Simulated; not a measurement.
# The cost of calculations on C5H3FOS

C5H3FOS (SMILES Fc1coccc1=S) has 11 atoms, and is taken here as neutral and with spin multiplicity 1. A run at the r²SCAN-D4/def2-SVP level (131 basis functions) took 1.8 s, on 4 threads of an Arm Neoverse V1.

Neighbour distances include: C–S 1.65 Å, C–F 1.34 Å, C–O 1.34 to 1.35 Å, C–C 1.34 to 1.44 Å. Single points, run with an electronic-structure code. Hardware for each run: 4 threads of an Arm Neoverse V1.
- r²SCAN-D4 (def2-SVP, 131 functions; no search from other starts): 1.8 s; energy −764.93752 hartree
- HF (STO-3G, 47 functions): 0.26 s; energy −753.74094 hartree

No ratio is drawn from the two times, since the runs differ in settings.

The r²SCAN-D4/def2-SVP run was launched with `dft run input.yaml --threads 4 --pin off --max-ram 7830MiB --events-out events.jsonl --progress --plain --runs-dir runs`.

Times are wall-clock times, each measured once on a shared host, where other jobs can slow it. The times of the program are those of a development build of December 2026. Unless noted, its times include a search for a lower state from other starts. Results belong to these settings; their convergence is not shown here.
